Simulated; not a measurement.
# The cost of calculations on TiB17N18

The system is a supercell of composition TiB17N18 with a charge of +1 per cell. A run at the HSE06 level (36 atoms, 1×1×1 shifted k mesh) needed 6.4 s, on 8 threads of an AMD EPYC 9R45 (Zen 5), building on an earlier run.

Cell: 36 atoms, edges of 7.465, 7.465 and 6.495 Å, angles of 90°, 90° and 120°, 8.71 Å³ per atom. Single points with forces, computed with an electronic-structure code. Settings: a 1×1×1 shifted k mesh; no spin polarisation. Each one ran with 8 threads of an AMD EPYC 9R45 (Zen 5).

| Method | Basis | Gap (eV) | Largest force (eV/Å) | Wall time | Notes |
| --- | --- | --- | --- | --- | --- |
| PBE | PAW (an earlier set), 550 eV | 3.08 | 0.027 | 1.1 s |  |
| r²SCAN | PAW (an earlier set), 500 eV | 3.44 | 0.322 | 1.9 s |  |
| HSE06 | PAW (an earlier set), 420 eV | 4.54 | 0.758 | 6.4 s | started from an earlier run; also populations and analysis of states |

No ratio to PBE is drawn for r²SCAN or HSE06, since the runs differ in settings.

The HSE06 run was launched with `dft run input.yaml --threads 8 --pin off --max-ram 18841MiB --backend cpu --events-out ev --progress --plain --runs-dir out`.

Each time is the wall time of a single run on a shared host, where other jobs can slow it. The program was a development build of December 2026, and later builds may differ in speed. Gaps lie between the cell's highest filled and lowest empty level on the k mesh. The 1×1×1 mesh is coarse, and a denser one would cost more. The results hold for the settings shown, and need not be converged.
